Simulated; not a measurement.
# CH4BLi: results and run times by method

CH4BLi has 7 atoms, and is taken here as neutral and with spin multiplicity 1. A run at the r²SCAN-D4/def2-SVP level (57 basis functions) took 2.5 s, on 2 threads of an Intel Xeon at 2.5 GHz (Skylake/Cascade Lake).

Neighbour distances include: B–C 1.35 Å, Li–C 1.95 Å, Li–B 2.29 Å, C–H 1.08 Å. No bond of normal length joins CH2BLi, H and H, which come within 0.80 Å. Single points, run with an electronic-structure code. Hardware for each run: 2 threads of an Intel Xeon at 2.5 GHz (Skylake/Cascade Lake).

| Method | Basis | Energy (hartree) | Wall time | Notes |
| --- | --- | --- | --- | --- |
| r²SCAN-D4 | def2-SVP (57 functions) | −72.67404 | 2.5 s | no search from other starts |
| HF | STO-3G (19 functions) | −71.27988 | 0.80 s |  |

No ratio is drawn from the two times, since the runs differ in settings.

The r²SCAN-D4/def2-SVP run was launched with `dft run input.yaml --threads 2 --pin off --max-ram 4350MiB --events-out events.jsonl --progress --plain --runs-dir runs`.

Times are wall-clock times, each measured once on a host shared with other jobs, which makes it rough. The program was a development build of December 2026, and later builds may differ in speed. Unless noted, its times include a search for a lower state from other starts. The results hold for the settings shown, and need not be converged.
